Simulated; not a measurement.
# SrO2: results and run times by method

SrO2 has 3 atoms, and is taken here as neutral and with spin multiplicity 1. A run at the PBE0-D4/def2-TZVP level (95 basis functions) finished in 0.55 s, on 4 threads of an Arm Neoverse V1, building on an earlier run. Every run below took under ten seconds.

Neighbour distances: Sr–O 1.94 Å. Single points, computed with an electronic-structure code. Settings: def2-TZVP (95 functions); no search from other starts; core potential; started from an earlier run. Each one ran with 4 threads of an Arm Neoverse V1.

| Method | Energy (hartree) | HOMO–LUMO gap (eV) | Wall time | Notes |
| --- | --- | --- | --- | --- |
| LDA | −179.95314 | 0.96 | 0.35 s |  |
| PBE-D4 | −180.97651 | 1.04 | 0.60 s | also forces |
| r²SCAN-D4 | −181.05381 | 1.47 | 1.1 s |  |
| PBE0-D4 | −180.92367 | 3.63 | 0.55 s |  |
| r²SCANh-D4 | −181.02166 | 2.45 | 1.2 s |  |

No ratio to PBE-D4 is drawn for r²SCAN-D4, PBE0-D4 or r²SCANh-D4, since the runs differ in settings.

The PBE0-D4 run was launched with `dft run in.yaml --threads 4 --pin off --events-out ev --progress --plain --max-ram 3916MiB`.

Each time is the wall time of a single run on a shared host, where other jobs can slow it. The program was a development build of December 2026, and later builds may differ in speed. The results hold for the settings shown, and need not be converged.
